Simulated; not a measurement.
# The cost of calculations on HfAs4Te2

The system is a crystal of composition HfAs4Te2. A relaxation of cell and atoms at the r²SCAN+rVV10 level (7 atoms, 8×8×8 k mesh) finished in 4.2 min, on 4 threads of an Arm Neoverse V1. Every run below took under ten minutes.

Starting cell: 7 atoms, space group R-3m, edges of 15.999 Å, angles of 12.6°, 24.34 Å³ per atom. Relaxation of cell and atoms, run with an electronic-structure code. Further output: fields on a grid. Settings: plane waves to 500 eV with PAW; an 8×8×8 k mesh; no spin polarisation. r²SCAN+rVV10 took 4.2 min on 4 threads of an Arm Neoverse V1. Result: relaxed volume 25.63 Å³/atom, no gap.

Starting cell: 7 atoms, space group P1, edges of 16.020, 15.953 and 15.976 Å, angles of 12.8°, 13° and 12.6°, 24.76 Å³ per atom. Relaxation of cell and atoms, run with an electronic-structure code. Further output: fields on a grid. Settings: plane waves to 420 eV with PAW; a 6×6×6 k mesh; no spin polarisation. PBEsol took 7.9 min on 4 threads of an Arm Neoverse V1. Result: relaxed volume 24.35 Å³/atom, no gap.

The r²SCAN+rVV10 run was launched with `dft run input.yaml --threads 4 --pin off --max-ram 4608MiB --backend cpu --events-out ev --progress --plain --runs-dir out`.

Times are wall-clock times, each measured once on a shared host, where other jobs can slow it. The program was a development build of December 2026, and later builds may differ in speed. The results hold for the settings shown, and need not be converged.
